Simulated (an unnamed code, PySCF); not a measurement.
The cost of calculations on C4H12O2Si

C4H12O2Si (SMILES CC(C)(C)O[SiH2]O) has 19 atoms, and is taken here as neutral and with spin multiplicity 1. A run at the CCSD(T)/def2-SVP level (162 basis functions) finished in 62 s in the unnamed code, on 4 threads of an Arm Neoverse V1.

Neighbour distances include: Si–O 1.62 Å, C–O 1.41 Å, C–C 1.53 Å, Si–H 1.46 to 1.47 Å. NMR calculations with field gradients, run with PySCF 2.14.0 (with in-house routines). Settings: density fitting. Hardware for each run: 1 thread of an Arm Neoverse V2.

Method  Basis                     Mean C shielding (ppm)  Mean H shielding (ppm)  HOMO–LUMO gap (eV)  Notes
revPBE  def2-SVP (162 functions)  150.0                   29.89                   6.69
PBE0    pcSseg-1 (186 functions)  143.5                   29.74                   8.87                also fields on a grid

Another geometry was used too. Neighbour distances include: Si–O 1.66 to 1.67 Å, C–O 1.44 Å, C–C 1.53 Å, Si–H 1.48 to 1.49 Å. Single points, computed with the unnamed code. Each one ran with 4 threads of an Arm Neoverse V1.

Method   Basis                       Energy (hartree)  Correlation energy (hartree)  Wall time  Notes
MP2      def2-TZVPP (396 functions)  −598.66525        −1.30895                      14 s       11 frozen orbitals
CCSD(T)  def2-SVP (162 functions)    −598.04352        −1.15801                      62 s       11 frozen orbitals

No ratio is drawn from the two times, since the runs differ in settings.

Another geometry was used too. Neighbour distances include: Si–O 1.62 Å, C–O 1.41 Å, C–C 1.53 Å, Si–H 1.46 Å. Single point, run with the unnamed code. Settings: def2-SVP (162 functions); no search from other starts. r²SCAN-D4 took 2.4 s on 4 threads of an Arm Neoverse V1. Result: energy −599.14404 hartree.

The CCSD(T)/def2-SVP run was launched with:
    dft run input.yaml --threads 4 --pin off --max-ram 7830MiB --events-out events.jsonl --progress --plain --runs-dir runs

Each time is the wall time of a single run on a host shared with other jobs, which makes it rough. The unnamed code was a development build of December 2026, and later builds may differ in speed. Unless noted, its times include a search for a lower state from other starts. Results belong to these settings; their convergence is not shown here.
